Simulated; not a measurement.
# TiSiH3 at 9 levels of theory: results, times and hardware

TiSiH3 has 5 atoms, and is taken here as neutral and with spin multiplicity 2. A run at the CCSDT(Q)/def2-SVP level (64 basis functions) needed 20 min, on 1 thread of an Arm Neoverse V1.

Neighbour distances: Ti–Si 2.63 Å, Si–H 1.50 Å. Single points, computed with an electronic-structure code.

| Method | Basis | Energy (hartree) | Correlation energy (hartree) | Wall time | Hardware | Notes |
| --- | --- | --- | --- | --- | --- | --- |
| PBE | def2-SVP (64 functions) | −1140.03670 | – | 74 s | 1 thread, Arm Neoverse V1 | unrestricted |
| r²SCAN | def2-SVP (64 functions) | −1140.36296 | – | 5.4 min | 1 thread, Arm Neoverse V1 | unrestricted |
| HF | def2-SVP (64 functions) | −1138.84696 | – | 16 s | 1 thread, Arm Neoverse V1 | unrestricted |
| B3LYP | def2-SVP (64 functions) | −1140.47002 | – | 65 s | 1 thread, Arm Neoverse V1 | unrestricted |
| PBE0 | def2-SVP (64 functions) | −1140.10069 | – | 67 s | 1 thread, Arm Neoverse V1 | unrestricted |
| ωB97M-V | def2-SVP (64 functions) | −1140.33756 | – | 2.3 min | 1 thread, Arm Neoverse V1 | unrestricted |
| B2PLYP | def2-SVP (64 functions) | −1140.03860 | – | 54 s | 1 thread, Arm Neoverse V1 | 14 frozen orbitals; unrestricted |
| RPA@PBE | def2-SVP (64 functions) | −1139.14116 | −0.36698 | 87 s | 1 thread, Arm Neoverse V1 | 14 frozen orbitals; unrestricted |
| RPA@PBE | def2-TZVPP (148 functions) | −1139.43157 | −0.45597 | 42 s | 1 × NVIDIA H100 + 2 threads, AMD EPYC 7R13 (Zen 3) | 14 frozen orbitals; unrestricted |
| CCSDT(Q) | def2-SVP (64 functions) | −1139.02036 | −0.22812 | 20 min | 1 thread, Arm Neoverse V1 | 14 frozen orbitals; restricted open-shell |

No ratio to PBE/def2-SVP is drawn for the higher levels, because of different hardware or settings or searches for a lower state. ⟨S²⟩ of the unrestricted determinant reaches 1.76, against 0.75 for a pure spin state. The T1 diagnostic reaches 0.053, so coupled cluster is less dependable here than usual.

The CCSDT(Q)/def2-SVP run was launched with `dft run in.yaml --threads 1 --pin off --events-out ev --progress --plain --max-ram 2393MiB`.

Each time is the wall time of a single run on a host shared with other jobs, which makes it rough. Other jobs may have used the GPU too. The program was a development build of December 2026, and later builds may differ in speed. Unless noted, its times include a search for a lower state from other starts. Results belong to these settings; their convergence is not shown here.
